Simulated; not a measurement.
# C4H3NO2 at 3 levels of theory: results, times and hardware

C4H3NO2 (SMILES N#CC1OC1C=O) has 10 atoms, and is taken here as neutral and with spin multiplicity 1. A run at the CCSD(T)/def2-SVP level (113 basis functions) needed 12 s, on 2 threads of an Intel Xeon 6975P-C (Granite Rapids).

Neighbour distances: C–O 1.20 to 1.42 Å, C–N 1.16 Å, C–C 1.45 to 1.50 Å, C–H 1.10 to 1.12 Å. Single points, computed with an electronic-structure code. Each run used 2 threads of an Intel Xeon 6975P-C (Granite Rapids).
- MP2 (def2-TZVPP, 259 functions; 7 frozen orbitals): 6.6 s; energy −358.72228 hartree, correlation energy −1.26729 hartree
- CCSD(T) (def2-SVP, 113 functions; 7 frozen orbitals): 12 s; energy −358.12828 hartree, correlation energy −1.09594 hartree

No ratio is drawn from the two times, since the runs differ in settings.

Another geometry was used too. Neighbour distances: C–O 1.20 to 1.39 Å, C–N 1.14 Å, C–C 1.43 to 1.49 Å, C–H 1.09 to 1.11 Å. Single point, run with an electronic-structure code. Settings: def2-SVP (113 functions); no search from other starts. r²SCAN-D4 took 1.4 s on 2 threads of an Intel Xeon 6975P-C (Granite Rapids). Result: energy −358.87358 hartree, HOMO–LUMO gap 4.08 eV.

The CCSD(T)/def2-SVP run was launched with `dft run input.yaml --threads 2 --pin off --max-ram 5220MiB --events-out events.jsonl --progress --plain --runs-dir runs`.

Each time is the wall time of a single run on a shared host, where other jobs can slow it. The times of the program are those of a development build of December 2026. Unless noted, its times include a search for a lower state from other starts. The results hold for the settings shown, and need not be converged.
